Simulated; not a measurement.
The cost of calculations on CH7BN2

CH7BN2 has 11 atoms, and is taken here as neutral and with spin multiplicity 1. A run at the CCSD(T)/def2-TZVPP level (222 basis functions) needed 56 s, on 4 threads of an Arm Neoverse V1. Every run below took under a minute.

Neighbour distances include: C–N 1.46 Å, B–N 1.36 to 1.57 Å, N–H 1.01 to 1.27 Å, C–H 1.09 Å. The geometry comes from a search for a transition state. Single points, run with an electronic-structure code. Each run used 4 threads of an Arm Neoverse V1.

Method     Basis                       Energy (hartree)  Correlation energy (hartree)  HOMO–LUMO gap (eV)  Wall time  Notes
BLYP-D4    def2-TZVPP (222 functions)  −176.66748        –                             –                   1.4 s
PBE-D4     def2-TZVPP (222 functions)  −176.50261        –                             –                   1.4 s
B97M-V     def2-TZVPP (222 functions)  −176.71501        –                             –                   5.5 s
r²SCAN-D4  def2-TZVPP (222 functions)  −176.62353        –                             –                   2.5 s
HF         STO-3G (27 functions)       −173.27575        –                             –                   0.10 s
B3LYP-D4   def2-TZVPP (222 functions)  −176.75022        –                             –                   1.6 s
PBE0-D4    def2-TZVPP (222 functions)  −176.51795        –                             8.02                1.6 s
ωB97M-V    def2-TZVPP (222 functions)  −176.64074        –                             –                   5.5 s
B2PLYP     def2-TZVPP (222 functions)  −176.57364        –                             –                   3.3 s      4 frozen orbitals
MP2        def2-QZVPP (438 functions)  −176.35003        −0.78104                      –                   15 s       4 frozen orbitals
RPA@PBE    def2-TZVPP (222 functions)  −176.71638        −1.19678                      –                   3.5 s      4 frozen orbitals
CCSD(T)    def2-TZVPP (222 functions)  −176.35510        −0.79472                      –                   56 s       4 frozen orbitals

With matching settings and hardware, B2PLYP/def2-TZVPP took about 2.5 times as long as PBE-D4/def2-TZVPP, RPA@PBE/def2-TZVPP about 2.6 times and CCSD(T)/def2-TZVPP about 41 times. No ratio to PBE-D4/def2-TZVPP is drawn for MP2/def2-QZVPP, since the runs differ in settings.

The CCSD(T)/def2-TZVPP run was launched with:
    dft run in.yaml --threads 4 --pin off --events-out ev --progress --plain --max-ram 9574MiB

Each time is the wall time of a single run on a shared host, where other jobs can slow it. The program was a development build of December 2026, and later builds may differ in speed. Unless noted, its times include a search for a lower state from other starts. Results belong to these settings; their convergence is not shown here.
